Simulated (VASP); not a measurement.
# What PBE and HSE06 cost for Cs2SiC2

The system is a crystal of composition Cs2SiC2. A run at the HSE06 level (10 atoms, 2×2×2 k mesh) needed 16 min in VASP, with 1 MPI rank on an Intel Xeon.

Cell: 10 atoms, space group Ibam, edges of 5.817, 8.044 and 8.044 Å, angles of 68.9°, 111.2° and 68.8°, 27.02 Å³ per atom. Single points with forces and stress, computed with VASP 6.6.1. Settings: no spin polarisation.

| Method | Basis | k mesh | Gap (eV) | Pressure (GPa) | Largest force (eV/Å) | Wall time | Hardware | Notes |
| --- | --- | --- | --- | --- | --- | --- | --- | --- |
| PBE | PAW (C, Cs_sv, Si), 600 eV | 6×6×6 | none | −5.4 | 2.621 | 27 min | 1 MPI rank, Intel Xeon Platinum 8259CL (Cascade Lake) |  |
| HSE06 | PAW (C, Cs_sv, Si), 520 eV | 2×2×2 | 0.12 | −6.4 | 2.612 | 16 min | 1 MPI rank, Intel Xeon | PRECFOCK = Fast; also fields on a grid |

No ratio is drawn from the two times, since the runs differ in hardware and settings. The forces show that the atoms are well away from equilibrium. The time of HSE06 includes a first step with PBE, which took 72 s.

Each step of the HSE06 run was launched with `mpirun -np 1 vasp_std > vasp.out`.

Each time is the wall time of a single run on a shared host, where other jobs can slow it. Gaps are read on the k mesh, which can miss the band edges. The 2×2×2 mesh is coarse, and a denser one would cost more. The results hold for the settings shown, and need not be converged.
